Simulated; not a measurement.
# The cost of calculations on C3InN3O3

C3InN3O3 (SMILES O=C=[N][In]([N]=C=O)[N]=C=O) has 10 atoms, and is taken here as neutral and with spin multiplicity 1. A run at the CCSD(T)/def2-TZVPP level (329 basis functions) took 36 s, on one NVIDIA H100 GPU and 2 threads of an AMD EPYC 7R13 (Zen 3). Every run below took under a minute.

Neighbour distances: In–N 2.00 Å, C–O 1.16 Å, C–N 1.21 Å. Single points, run with an electronic-structure code.

| Method | Basis | Energy (hartree) | Correlation energy (hartree) | HOMO–LUMO gap (eV) | Wall time | Hardware | Notes |
| --- | --- | --- | --- | --- | --- | --- | --- |
| LDA | def2-TZVPP (329 functions) | −690.45362 | – | 4.10 | 20 s | 1 × NVIDIA H100 + 2 threads, AMD EPYC 7R13 (Zen 3) | core potential |
| BLYP-D4 | def2-TZVPP (329 functions) | −694.58919 | – | 4.06 | 18 s | 1 × NVIDIA H100 + 2 threads, AMD EPYC 7R13 (Zen 3) | core potential |
| B97M-V | def2-TZVPP (329 functions) | −694.59753 | – | 4.58 | 9.0 s | 1 × NVIDIA H100 + 2 threads, AMD EPYC 7R13 (Zen 3) | core potential |
| r²SCAN | STO-3G (72 functions) | −6182.51130 | – | – | 3.4 s | 2 threads, AMD EPYC 7R13 (Zen 3) |  |
| HSE06-D4 | def2-TZVPP (329 functions) | −694.10537 | – | 5.69 | 13 s | 1 × NVIDIA H100 + 2 threads, AMD EPYC 7R13 (Zen 3) | core potential |
| PBE0-D4 | def2-TZVPP (329 functions) | −694.12951 | – | 6.47 | 7.0 s | 1 × NVIDIA H100 + 2 threads, AMD EPYC 7R13 (Zen 3) | core potential |
| r²SCANh-D4 | def2-TZVPP (329 functions) | −694.45369 | – | 5.53 | 11 s | 1 × NVIDIA H100 + 2 threads, AMD EPYC 7R13 (Zen 3) | core potential |
| PBE-QIDH | def2-TZVPP (329 functions) | −693.83336 | – | – | 13 s | 1 × NVIDIA H100 + 2 threads, AMD EPYC 7R13 (Zen 3) | 13 frozen orbitals; core potential |
| MP2 | def2-QZVPP (595 functions) | −693.35882 | −2.26379 | – | 11 s | 1 × NVIDIA H100 + 2 threads, AMD EPYC 7R13 (Zen 3) | 13 frozen orbitals; core potential |
| RPA@PBE | def2-TZVPP (329 functions) | −693.81684 | −2.88170 | – | 7.0 s | 1 × NVIDIA H100 + 2 threads, AMD EPYC 7R13 (Zen 3) | 13 frozen orbitals; core potential |
| CCSD(T) | def2-TZVPP (329 functions) | −693.08904 | −2.01685 | – | 36 s | 1 × NVIDIA H100 + 2 threads, AMD EPYC 7R13 (Zen 3) | 13 frozen orbitals; core potential |

No ratio to LDA/def2-TZVPP is drawn for the higher levels, because of different hardware or settings or a GPU on a shared host. A busy host probably lengthened several of these runs.

The CCSD(T)/def2-TZVPP run was launched with `dft run in.yaml --threads 2 --pin off --events-out ev --progress --plain --max-ram 32768MiB --backend cuda --devices 0, --max-vram 18GiB`.

Times are wall-clock times, each measured once on a shared host, where other jobs can slow it. Other jobs may have used the GPU too. The program was a development build of December 2026, and later builds may differ in speed. Unless noted, its times include a search for a lower state from other starts. The results hold for the settings shown, and need not be converged.
